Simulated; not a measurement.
# What PBE and CCSDT(Q) cost for BGeNH

BGeNH has 4 atoms, and is taken here with a charge of +1 and with spin multiplicity 5, which need not be its ground state. A run at the CCSDT(Q)/cc-pVDZ level (60 basis functions) took 85 s, on 1 thread of an Arm Neoverse N1. Every run below took under five minutes.

Neighbour distances: Ge–N 1.94 Å, B–Ge 2.14 Å, B–N 1.35 Å, B–H 1.18 Å. Single points, run with an electronic-structure code. Settings: cc-pVDZ (60 functions); unrestricted. Each run used 1 thread of an Arm Neoverse N1.

| Method | Energy (hartree) | Correlation energy (hartree) | Wall time | Notes |
| --- | --- | --- | --- | --- |
| PBE | −2156.20238 | – | 9.5 s |  |
| r²SCAN | −2156.57013 | – | 21 s |  |
| HF | −2154.60116 | – | 3.2 s |  |
| B3LYP | −2156.66819 | – | 4.8 s |  |
| PBE0 | −2156.26623 | – | 4.8 s |  |
| ωB97M-V | −2156.48238 | – | 21 s |  |
| B2PLYP | −2156.12761 | – | 8.5 s | 16 frozen orbitals |
| MP2 | −2154.81692 | −0.21576 | 3.1 s | 16 frozen orbitals |
| RPA@PBE | −2154.98163 | −0.41853 | 15 s | 16 frozen orbitals |
| CCSD(T) | −2154.86139 | −0.26024 | 13 s | 16 frozen orbitals |
| BCCD(T) | −2154.86140 | −0.26024 | 14 s | 16 frozen orbitals |
| CCSDT(Q) | −2154.86362 | −0.26245 | 85 s | 16 frozen orbitals |

No ratio to PBE is drawn for the higher levels, because of searches for a lower state. CCSDT(Q) lies 2.23 millihartree below CCSD(T).

The CCSDT(Q) run was launched with `dft run in.yaml --threads 1 --pin off --events-out ev --progress --plain --max-ram 2393MiB`.

Times are wall-clock times, each measured once on a host shared with other jobs, which makes it rough. The program was a development build of December 2026, and later builds may differ in speed. Unless noted, its times include a search for a lower state from other starts. Results belong to these settings; their convergence is not shown here.
